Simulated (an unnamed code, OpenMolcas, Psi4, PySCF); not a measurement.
# How long does CCSD(T) take for C2F3N?

C2F3N (SMILES [C-]#[N+]C(F)(F)F) has 6 atoms, and is taken here as neutral and with spin multiplicity 1. A run at the CCSD(T)/def2-SVP level (84 basis functions) finished in 26 s in the unnamed code, on 1 thread of an Arm Neoverse V2.

Neighbour distances: C–F 1.32 Å, C–N 1.17 to 1.40 Å. Single points, run with the unnamed code. Settings: def2-SVP (84 functions). Hardware for each run: 1 thread of an Arm Neoverse V2.

| Method | Energy (hartree) | Correlation energy (hartree) | HOMO–LUMO gap (eV) | Wall time | Notes |
| --- | --- | --- | --- | --- | --- |
| BLYP | −430.05398 | – | 6.24 | 4.2 s |  |
| PBE | −429.68127 | – | 6.19 | 4.2 s |  |
| r²SCAN | −429.91021 | – | 6.91 | 9.0 s |  |
| HF | −428.12551 | – | 17.85 | 1.8 s |  |
| BHLYP | −429.92384 | – | 12.04 | 6.0 s |  |
| PBE0 | −429.67883 | – | 9.09 | 5.4 s |  |
| ωB97M-V | −430.00909 | – | 14.01 | 47 s |  |
| B2PLYP | −429.76538 | – | – | 7.8 s | 6 frozen orbitals |
| MP2 | −429.05932 | −0.93381 | – | 2.3 s | 6 frozen orbitals |
| RPA@PBE | −429.44502 | −1.37537 | – | 7.8 s | 6 frozen orbitals |
| CCSD(T) | −429.10312 | −0.97760 | – | 26 s | 6 frozen orbitals |

At the same numerical settings on the same kind of machine, B2PLYP took about 1.9 times as long as PBE, MP2 about 0.54 times and RPA@PBE about 1.9 times. A ratio under one can come from fewer iterations or a quieter host. No ratio to PBE is drawn for CCSD(T), since the runs differ in settings. MP2 gives 96 % of the correlation energy of CCSD(T).

The geometry is the same as above. Single points, run with Psi4 1.11. Settings: def2-SVP (84 functions).

| Method | Energy (hartree) | Correlation energy (hartree) | HOMO–LUMO gap (eV) | Dipole (D) | Hardware | Notes |
| --- | --- | --- | --- | --- | --- | --- |
| PBE | −429.68127 | – | 6.19 | 1.40 | 1 thread, AMD EPYC 9R45 (Zen 5) |  |
| r²SCAN | −429.91021 | – | 6.91 | 1.23 | 1 thread, AMD EPYC 9R45 (Zen 5) | also forces |
| HF | −428.12551 | – | 17.85 | 0.49 | 1 thread, AMD EPYC 9R45 (Zen 5) | also forces |
| HSE06 | −429.71642 | – | 8.28 | 1.11 | 1 thread, AMD EPYC 7R43 (Zen 3) |  |
| DSD-PBEP86 | −429.36458 | – | – | – | 1 thread, Intel Xeon Platinum 8375C (Ice Lake) | 6 frozen orbitals; density fitting for correlation |
| MP2 | −429.05932 | −0.93381 | – | – | 1 thread, AMD EPYC 9R45 (Zen 5) | 6 frozen orbitals |
| MP3 | −429.06255 | −0.93704 | – | – | 1 thread, Intel Xeon Platinum 8375C (Ice Lake) | 6 frozen orbitals |
| CCSD | −429.07725 | −0.95174 | – | – | 1 thread, AMD EPYC 9R45 (Zen 5) | 6 frozen orbitals |

No ratio to PBE is drawn for the higher levels, since the runs differ in hardware or settings. MP2 gives 98 % of the correlation energy of CCSD.

The geometry is the same as above. Single points, run with OpenMolcas 26.06. Settings: def2-SVP (84 functions). Each run used 1 thread of an Arm Neoverse V2.

| Method | Energy (hartree) | Correlation energy (hartree) | HOMO–LUMO gap (eV) | Dipole (D) | Notes |
| --- | --- | --- | --- | --- | --- |
| PBE | −429.68127 | – | 6.19 | 1.40 | also forces |
| r²SCAN | −429.91020 | – | 6.91 | 1.23 | also forces |
| HF | −428.12551 | – | 17.85 | 0.49 | also forces |
| PBE0 | −429.67883 | – | 9.09 | 1.11 | also forces |
| B2PLYP | −429.76538 | – | – | – | 6 frozen orbitals |
| MP2 | −429.05932 | −0.93381 | – | – | 6 frozen orbitals |
| CCSD(T) | −429.10312 | −0.97760 | – | – | 6 frozen orbitals |

MP2 gives 96 % of the correlation energy of CCSD(T).

The geometry is the same as above. Single points, run with PySCF 2.14.0. Hardware for each run: 1 thread of an Arm Neoverse V1.

| Method | Basis | Energy (hartree) | Correlation energy (hartree) | HOMO–LUMO gap (eV) | Dipole (D) | Notes |
| --- | --- | --- | --- | --- | --- | --- |
| BP86 | 6-31+G* (108 functions) | −430.44322 | – | 6.32 | 1.22 | also forces |
| HF | def2-SVP (84 functions) | −428.12551 | – | 17.85 | 0.49 | also forces |
| PBE0 | def2-SVP (84 functions) | −429.67883 | – | 9.09 | 1.11 | also forces |
| B2PLYP | def2-TZVP (186 functions) | −430.36815 | – | – | – | 6 frozen orbitals |
| MP2 | cc-pVDZ (84 functions) | −429.43356 | −0.94188 | – | – | 6 frozen orbitals; also forces |

The CCSD(T)/def2-SVP (unnamed code) run was launched with `dft run input.yaml --threads 1 --pin off --max-ram 3480MiB --events-out events.jsonl --progress --plain --runs-dir runs`.

Times are wall-clock times, each measured once on a host shared with other jobs, which makes it rough. The unnamed code was a development build of December 2026, and later builds may differ in speed. Unless noted, its times include a search for a lower state from other starts. Results belong to these settings; their convergence is not shown here.
